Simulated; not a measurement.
# How long does PBE0 take for C4H7FO2S?

C4H7FO2S (SMILES COC(=S)OC(C)F) has 15 atoms, and is taken here as neutral and with spin multiplicity 3, which need not be its ground state. A run at the PBE0/def2-SVPD level (232 basis functions) finished in 29 s, on 4 threads of an Arm Neoverse V1. Every run below took under a minute.

Neighbour distances include: C–S 1.64 Å, C–F 1.37 Å, C–O 1.32 to 1.43 Å, C–C 1.50 Å. Single point, run with an electronic-structure code. Settings: def2-SVPD (232 functions); unrestricted. PBE0 took 29 s on 4 threads of an Arm Neoverse V1. Result: energy −804.00512 hartree.

Another geometry was used too. Neighbour distances include: C–S 1.63 Å, C–F 1.37 Å, C–O 1.32 to 1.42 Å, C–C 1.51 Å. Single point, run with an electronic-structure code. Settings: def2-SVP (151 functions); unrestricted; no search from other starts. r²SCAN-D4 took 6.0 s on 4 threads of an Arm Neoverse V1. Result: energy −804.30727 hartree.

The PBE0/def2-SVPD run was launched with `dft run input.yaml --threads 4 --pin off --max-ram 7830MiB --events-out events.jsonl --progress --plain --runs-dir runs`.

Each time is the wall time of a single run on a host shared with other jobs, which makes it rough. The times of the program are those of a development build of December 2026. Unless noted, its times include a search for a lower state from other starts. The results hold for the settings shown, and need not be converged.
